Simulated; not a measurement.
# C4H8F2O2 at 2 levels of theory: results, times and hardware

C4H8F2O2 (SMILES COCOC(F)CF) has 16 atoms, and is taken here as neutral and with spin multiplicity 1. A run at the r²SCAN-D4/def2-SVP level (152 basis functions) took 2.0 s, on 4 threads of an Arm Neoverse V1.

Neighbour distances: C–F 1.37 to 1.39 Å, C–O 1.37 to 1.42 Å, C–C 1.53 Å, C–H 1.09 to 1.10 Å. Single points, run with an electronic-structure code. Each one ran with 4 threads of an Arm Neoverse V1.

| Method | Basis | Energy (hartree) | Wall time | Notes |
| --- | --- | --- | --- | --- |
| r²SCAN-D4 | def2-SVP (152 functions) | −506.70627 | 2.0 s | no search from other starts |
| HF | STO-3G (48 functions) | −498.03387 | 0.20 s |  |

No cost ratio is given, since the runs differ in settings.

The r²SCAN-D4/def2-SVP run was launched with `dft run input.yaml --threads 4 --pin off --max-ram 7830MiB --events-out events.jsonl --progress --plain --runs-dir runs`.

Each time is the wall time of a single run on a host shared with other jobs, which makes it rough. The program was a development build of December 2026, and later builds may differ in speed. Unless noted, its times include a search for a lower state from other starts. Results belong to these settings; their convergence is not shown here.
